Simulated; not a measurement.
How long does CCSD(T) take for BePH2?

BePH2 has 4 atoms, and is taken here as neutral and with spin multiplicity 2. A run at the CCSD(T)/def2-TZVPP level (89 basis functions) took 9.0 s, on 1 thread of an Intel Xeon at 2.5 GHz (Skylake/Cascade Lake). Every run below took under five minutes.

Neighbour distances: Be–P 2.36 Å, P–H 1.43 Å, Be–H 1.40 Å. Single points, computed with an electronic-structure code. Settings: def2-QZVPP (166 functions); unrestricted. Each run used 1 thread of an Arm Neoverse V1.

Method   Energy (hartree)  Wall time  Notes
BLYP     −357.15635        29 s
PBE      −356.96784        29 s
B97M-V   −357.09154        90 s
r²SCAN   −357.12316        62 s
HF       −356.42724        22 s
B3LYP    −357.19014        34 s
PBE0     −356.99930        37 s
ωB97M-V  −357.11196        68 s
B2PLYP   −357.00957        52 s       6 frozen orbitals

No ratio to PBE is drawn for the higher levels, because of searches for a lower state. ⟨S²⟩ of the unrestricted determinant reaches 1.74, against 0.75 for a pure spin state.

Another geometry was used too. Neighbour distances: Be–P 2.06 Å, P–H 1.44 Å, Be–H 1.34 Å. Single point, run with an electronic-structure code. Settings: def2-TZVPP (89 functions); unrestricted. CCSD(T) (5 frozen orbitals) took 9.0 s on 1 thread of an Intel Xeon at 2.5 GHz (Skylake/Cascade Lake). Result: energy −356.76668 hartree, correlation energy −0.24351 hartree.

The CCSD(T)/def2-TZVPP run was launched with:
    dft run input.yaml --threads 1 --pin off --max-ram 2610MiB --events-out events.jsonl --progress --plain --runs-dir runs

Each time is the wall time of a single run on a shared host, where other jobs can slow it. The program was a development build of December 2026, and later builds may differ in speed. Unless noted, its times include a search for a lower state from other starts. The results hold for the settings shown, and need not be converged.
